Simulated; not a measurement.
# The cost of calculations on Sn2H2O3Cl2

Sn2H2O3Cl2 (SMILES [OH][Sn+]1[O][Sn-]1([OH])([Cl])[Cl]) has 9 atoms, and is taken here as neutral and with spin multiplicity 1. A run at the r²SCAN-D4/def2-SVP level (140 basis functions) took 5.1 s, on 2 threads of an Intel Xeon at 2.5 GHz (Skylake/Cascade Lake). Every run below took under ten seconds.

Neighbour distances: Sn–Sn 3.36 Å, Sn–Cl 2.25 to 2.26 Å, Sn–O 1.85 to 2.29 Å, O–H 0.96 Å. Single points, run with an electronic-structure code. Each run used 2 threads of an Intel Xeon at 2.5 GHz (Skylake/Cascade Lake).
- r²SCAN-D4 (def2-SVP, 140 functions; no search from other starts; core potential): 5.1 s; energy −1575.56193 hartree
- HF (STO-3G, 89 functions): 4.5 s; energy −13058.59667 hartree

No cost ratio is given, since the runs differ in settings.

The r²SCAN-D4/def2-SVP run was launched with `dft run input.yaml --threads 2 --pin off --max-ram 4350MiB --events-out events.jsonl --progress --plain --runs-dir runs`.

Times are wall-clock times, each measured once on a shared host, where other jobs can slow it. The times of the program are those of a development build of December 2026. Unless noted, its times include a search for a lower state from other starts. The results hold for the settings shown, and need not be converged.
